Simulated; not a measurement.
# The cost of calculations on NaSe

NaSe has 2 atoms, and is taken here with a charge of −1 and with spin multiplicity 1. A run at the CCSDT(Q)/aug-cc-pVDZ level (63 basis functions) needed 14 s, on 1 thread of an Arm Neoverse V1. Every run below took under five minutes.

Neighbour distances: Na–Se 2.78 Å. Single points, run with an electronic-structure code. Each run used 1 thread of an Arm Neoverse V1.

| Method | Basis | Energy (hartree) | Correlation energy (hartree) | Wall time | Notes |
| --- | --- | --- | --- | --- | --- |
| LDA | aug-cc-pVDZ (63 functions) | −2559.60066 | – | 11 s | unrestricted |
| PBE | aug-cc-pVDZ (63 functions) | −2563.39536 | – | 32 s | unrestricted |
| r²SCAN | aug-cc-pVDZ (63 functions) | −2563.82553 | – | 1.7 min | unrestricted |
| HF | aug-cc-pVDZ (63 functions) | −2561.72913 | – | 8.5 s | unrestricted |
| B3LYP | aug-cc-pVDZ (63 functions) | −2563.92164 | – | 52 s | unrestricted |
| PBE0 | aug-cc-pVDZ (63 functions) | −2563.47988 | – | 46 s | unrestricted |
| ωB97M-V | aug-cc-pVDZ (63 functions) | −2563.71331 | – | 29 s | unrestricted |
| B2PLYP | aug-cc-pVDZ (63 functions) | −2563.31539 | – | 44 s | 19 frozen orbitals; unrestricted |
| RPA@PBE | aug-cc-pVDZ (63 functions) | −2561.92624 | −0.25328 | 51 s | 19 frozen orbitals; unrestricted |
| FIC-NEVPT4(SD)(8,7) | cc-pVDZ (45 functions) | −2561.82771 | – | 28 s | frozen core |
| CCSD(T) | STO-3G (27 functions) | −2533.12135 | −0.01936 | 1.1 s | 19 frozen orbitals; unrestricted |
| CCSDT(Q) | aug-cc-pVDZ (63 functions) | −2561.86462 | −0.17217 | 14 s | 19 frozen orbitals |

No ratio to PBE/aug-cc-pVDZ is drawn for the higher levels, because of different settings or searches for a lower state. The highest filled level lies above zero in at least one run, where the extra charge is then held only by the finite basis. ⟨S²⟩ of the unrestricted determinant reaches 1.01, against 0.00 for a pure spin state. The T1 diagnostic reaches 0.060, so coupled cluster is less dependable here than usual.

The CCSDT(Q)/aug-cc-pVDZ run was launched with `dft run in.yaml --threads 1 --pin off --events-out ev --progress --plain --max-ram 2393MiB`.

Each time is the wall time of a single run on a shared host, where other jobs can slow it. The times of the program are those of a development build of December 2026. Unless noted, its times include a search for a lower state from other starts. Results belong to these settings; their convergence is not shown here.
